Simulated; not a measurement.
# How long does PBE0 take for BSi2?

BSi2 has 3 atoms, and is taken here with a charge of +1 and with spin multiplicity 3, which need not be its ground state. A run at the PBE0-D4/def2-TZVP level (105 basis functions) finished in 1.2 s, on 4 threads of an Arm Neoverse V1. Every run below took under ten seconds.

Neighbour distances: Si–Si 2.39 Å, B–Si 1.84 Å. Single points, computed with an electronic-structure code. Settings: def2-TZVP (105 functions); unrestricted; no search from other starts. Hardware for each run: 4 threads of an Arm Neoverse V1.

| Method | Energy (hartree) | Wall time | Notes |
| --- | --- | --- | --- |
| PBE-D4 | −603.06029 | 0.90 s | started from an earlier run |
| r²SCAN-D4 | −603.31218 | 2.2 s | started from an earlier run |
| PBE0-D4 | −603.10459 | 1.2 s |  |

No ratio to PBE-D4 is drawn for r²SCAN-D4 or PBE0-D4, because of different settings or a start from an earlier run.

The PBE0-D4 run was launched with `dft run in.yaml --threads 4 --pin off --events-out ev --progress --plain --max-ram 3916MiB`.

Each time is the wall time of a single run on a host shared with other jobs, which makes it rough. The times of the program are those of a development build of December 2026. The results hold for the settings shown, and need not be converged.
